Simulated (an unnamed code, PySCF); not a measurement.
# Timings for C6H10F2: r²SCAN, CCSD(T) and more

C6H10F2 (SMILES FC1CCCCC1F) has 18 atoms, and is taken here as neutral and with spin multiplicity 1. A run at the CCSD(T)/def2-SVP level (162 basis functions) finished in 77 s in the unnamed code, on 4 threads of an Arm Neoverse V1.

Neighbour distances: C–F 1.39 Å, C–C 1.52 to 1.53 Å, C–H 1.10 to 1.11 Å. Single points, run with the unnamed code. Hardware for each run: 4 threads of an Arm Neoverse V1.
- MP2 (def2-TZVPP, 388 functions; 8 frozen orbitals): 14 s; energy −433.60376 hartree, correlation energy −1.51293 hartree
- CCSD(T) (def2-SVP, 162 functions; 8 frozen orbitals): 77 s; energy −432.89659 hartree, correlation energy −1.30931 hartree

No ratio is drawn from the two times, since the runs differ in settings.

Another geometry was used too. Neighbour distances: C–F 1.38 Å, C–C 1.52 to 1.53 Å, C–H 1.09 to 1.10 Å. NMR calculation, computed with PySCF 2.14.0 (with in-house routines). Settings: pcSseg-1 (186 functions); density fitting; PBE0. Result: mean C shielding 136.4 ppm, mean H shielding 29.39 ppm, HOMO–LUMO gap 9.73 eV.

Neighbour distances: C–F 1.38 Å, C–C 1.52 to 1.53 Å, C–H 1.09 to 1.10 Å. Single point, computed with the unnamed code. Settings: def2-SVP (162 functions); no search from other starts. r²SCAN-D4 took 2.6 s on 4 threads of an Arm Neoverse V1. Result: energy −433.79183 hartree.

The CCSD(T)/def2-SVP run was launched with `dft run input.yaml --threads 4 --pin off --max-ram 7830MiB --events-out events.jsonl --progress --plain --runs-dir runs`.

Times are wall-clock times, each measured once on a shared host, where other jobs can slow it. The unnamed code was a development build of December 2026, and later builds may differ in speed. Unless noted, its times include a search for a lower state from other starts. The results hold for the settings shown, and need not be converged.
